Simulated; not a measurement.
# What HF and r²SCAN cost for AlSiHSO

AlSiHSO (SMILES [OH][Al+][Si-]=S) has 5 atoms, and is taken here as neutral and with spin multiplicity 1. A run at the r²SCAN-D4/def2-SVP level (73 basis functions) finished in 1.9 s, on 1 thread of an Arm Neoverse V1. Every run below took under ten seconds.

Neighbour distances: Si–S 2.02 Å, Al–Si 2.44 Å, Al–O 1.65 Å, O–H 0.95 Å. Single points, computed with an electronic-structure code. Hardware for each run: 1 thread of an Arm Neoverse V1.
- r²SCAN-D4 (def2-SVP, 73 functions; no search from other starts): 1.9 s; energy −1005.49770 hartree
- HF (STO-3G, 33 functions): 0.18 s; energy −992.13076 hartree

No cost ratio is given, since the runs differ in settings.

The r²SCAN-D4/def2-SVP run was launched with `dft run input.yaml --threads 1 --pin off --max-ram 2610MiB --events-out events.jsonl --progress --plain --runs-dir runs`.

Times are wall-clock times, each measured once on a shared host, where other jobs can slow it. The times of the program are those of a development build of December 2026. Unless noted, its times include a search for a lower state from other starts. Results belong to these settings; their convergence is not shown here.
